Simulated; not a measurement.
# TaAsO4: results and run times by method

The system is a crystal of composition TaAsO4. A relaxation of cell and atoms at the r²SCAN+rVV10 level (6 atoms, 6×6×8 k mesh) took 50 s, on 2 threads of an Intel Xeon Platinum 8223CL (Skylake/Cascade Lake).

Starting cell: 6 atoms, space group Cmmm, edges of 4.819, 4.819 and 3.104 Å, angles of 90°, 90° and 88.5°, 12.01 Å³ per atom. Relaxation of cell and atoms, computed with an electronic-structure code. Further output: fields on a grid. Settings: plane waves to 500 eV with PAW; a 6×6×8 k mesh; no spin polarisation. r²SCAN+rVV10 took 50 s on 2 threads of an Intel Xeon Platinum 8223CL (Skylake/Cascade Lake). Result: relaxed volume 11.98 Å³/atom, gap 0.99 eV.

Starting cell: 6 atoms, space group P1, edges of 4.764, 4.776 and 3.174 Å, angles of 90.6°, 90.1° and 88.3°, 12.03 Å³ per atom. Relaxation of cell and atoms, run with an electronic-structure code. Settings: plane waves to 420 eV with PAW; a 4×4×6 k mesh; no spin polarisation. PBEsol took 2.4 min on 2 threads of an Arm Neoverse V1. Result: relaxed volume 12.77 Å³/atom, gap 2.23 eV.

The r²SCAN+rVV10 run was launched with `dft run input.yaml --threads 2 --pin off --max-ram 2211MiB --backend cpu --events-out ev --progress --plain --runs-dir out`.

Times are wall-clock times, each measured once on a shared host, where other jobs can slow it. The times of the program are those of a development build of December 2026. Gaps are read on the k mesh, which can miss the band edges. The results hold for the settings shown, and need not be converged.
